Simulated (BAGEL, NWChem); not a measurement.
# What HF and MP2 cost for C2H4BFN

C2H4BFN (SMILES [BH3-]C(F)C#N) has 9 atoms, and is taken here with a charge of −1 and with spin multiplicity 1. A run at the MP2/pcseg-1 level (90 basis functions) took 8.7 s in NWChem, on 1 thread of an AMD EPYC 9R45 (Zen 5). Every run below took under ten seconds.

Neighbour distances include: C–F 1.42 Å, C–N 1.15 Å, C–C 1.42 Å, B–C 1.69 Å. Single points, computed with BAGEL 1.2.2. Settings: cc-pVDZ (90 functions); density fitting with qzvpp-jkfit. Each one ran with 1 thread of an Arm Neoverse V2.

| Method | Energy (hartree) | HOMO–LUMO gap (eV) | Wall time |
| --- | --- | --- | --- |
| HF | −256.64300 | 15.36 | 1.5 s |
| B3LYP | −258.08872 | 7.34 | 7.5 s |
| PBE0 | −257.79418 | 7.82 | 7.5 s |

No ratio to HF is drawn for B3LYP or PBE0, because of a very short run.

The geometry is the same as above. Single point, computed with NWChem 7.3.0. Settings: pcseg-1 (90 functions). MP2 (5 frozen orbitals) took 8.7 s on 1 thread of an AMD EPYC 9R45 (Zen 5). Result: energy −257.27091 hartree, correlation energy −0.71004 hartree.

The MP2/pcseg-1 run was launched with `python run.py`.

Times are wall-clock times, each measured once on a host shared with other jobs, which makes it rough. Results belong to these settings; their convergence is not shown here.
